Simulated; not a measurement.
# The cost of calculations on NH2Te

NH2Te has 4 atoms, and is taken here as neutral and with spin multiplicity 2. A run at the CCSD(T)/def2-TZVPP level (109 basis functions) needed 41 s, on 2 threads of an Intel Xeon Platinum 8259CL (Cascade Lake). Every run below took under a minute.

Neighbour distances: N–Te 1.96 Å, Te–H 1.66 Å, N–H 1.03 Å. Single points, run with an electronic-structure code. Settings: def2-TZVPP (109 functions); unrestricted; core potential. Hardware for each run: 2 threads of an Intel Xeon Platinum 8259CL (Cascade Lake).

| Method | Energy (hartree) | Correlation energy (hartree) | Wall time | Notes |
| --- | --- | --- | --- | --- |
| PBE-D4 | −323.86685 | – | 2.6 s |  |
| r²SCAN-D4 | −324.01017 | – | 4.1 s |  |
| B3LYP-D4 | −324.02937 | – | 3.1 s |  |
| PBE0-D4 | −323.87957 | – | 3.3 s |  |
| ωB97M-V | −323.87489 | – | 8.5 s |  |
| CCSD(T) | −323.24430 | −0.66627 | 41 s | 5 frozen orbitals |

No ratio to PBE-D4 is drawn for the higher levels, because of different settings or searches for a lower state.

The CCSD(T) run was launched with `dft run in.yaml --threads 2 --pin off --events-out ev --progress --plain --max-ram 4352MiB`.

Each time is the wall time of a single run on a shared host, where other jobs can slow it. The program was a development build of December 2026, and later builds may differ in speed. Unless noted, its times include a search for a lower state from other starts. Results belong to these settings; their convergence is not shown here.
